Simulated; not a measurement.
# Ga3P2: results and run times by method

Ga3P2 has 5 atoms, and is taken here with a charge of +1 and with spin multiplicity 3, which need not be its ground state. A run at the PBE0-D4/def2-TZVP level (218 basis functions) took 18 s, on 4 threads of an Arm Neoverse V2. Every run below took under a minute.

Neighbour distances: Ga–Ga 2.77 Å, Ga–P 2.41 to 2.78 Å, P–P 2.13 Å. Single points, computed with an electronic-structure code. Settings: def2-TZVP (218 functions); unrestricted; no search from other starts. Each run used 4 threads of an Arm Neoverse V2.
- PBE-D4 (started from an earlier run): 6.5 s; energy −6455.92551 hartree
- r²SCAN-D4 (started from an earlier run): 19 s; energy −6456.99328 hartree
- PBE0-D4: 18 s; energy −6456.07410 hartree

No ratio to PBE-D4 is drawn for r²SCAN-D4 or PBE0-D4, because of different settings or a start from an earlier run.

The PBE0-D4 run was launched with `dft run in.yaml --threads 4 --pin off --events-out ev --progress --plain --max-ram 4787MiB`.

Times are wall-clock times, each measured once on a shared host, where other jobs can slow it. The program was a development build of December 2026, and later builds may differ in speed. Results belong to these settings; their convergence is not shown here.
